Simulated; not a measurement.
# Al2NHF2: results and run times by method

Al2NHF2 (SMILES [F][Al]1[NH][Al]1[F]) has 6 atoms, and is taken here as neutral and with spin multiplicity 1. A run at the MP2/def2-TZVPP level (191 basis functions) finished in 9.9 s, on 1 thread of an Arm Neoverse N1. Every run below took under a minute.

Neighbour distances: Al–Al 2.35 Å, Al–F 1.66 Å, Al–N 1.80 Å, N–H 1.02 Å. Single points, run with an electronic-structure code. Each run used 1 thread of an Arm Neoverse N1.
- PBE0 (def2-TZVPD, 212 functions; also forces): 22 s; energy −739.73543 hartree, HOMO–LUMO gap 5.38 eV, dipole 0.72 D
- MP2 (def2-TZVPP, 191 functions; 13 frozen orbitals): 9.9 s; energy −738.90831 hartree, correlation energy −0.85165 hartree
- CCSD(T) (def2-SVP, 83 functions; 13 frozen orbitals): 8.4 s; energy −738.24162 hartree, correlation energy −0.68624 hartree

No ratio to PBE0/def2-TZVPD is drawn for MP2/def2-TZVPP or CCSD(T)/def2-SVP, since the runs differ in settings.

Another geometry was used too. Neighbour distances: Al–Al 2.45 Å, Al–F 1.66 Å, Al–N 1.83 to 1.84 Å, N–H 1.02 Å. Single point, computed with an electronic-structure code. Settings: def2-SVP (83 functions); no search from other starts. r²SCAN-D4 took 4.5 s on 1 thread of an Arm Neoverse N1. Result: energy −739.54638 hartree, HOMO–LUMO gap 3.92 eV.

The MP2/def2-TZVPP run was launched with `dft run input.yaml --threads 1 --pin off --max-ram 2610MiB --events-out events.jsonl --progress --plain --runs-dir runs`.

Times are wall-clock times, each measured once on a shared host, where other jobs can slow it. The times of the program are those of a development build of December 2026. Unless noted, its times include a search for a lower state from other starts. Results belong to these settings; their convergence is not shown here.
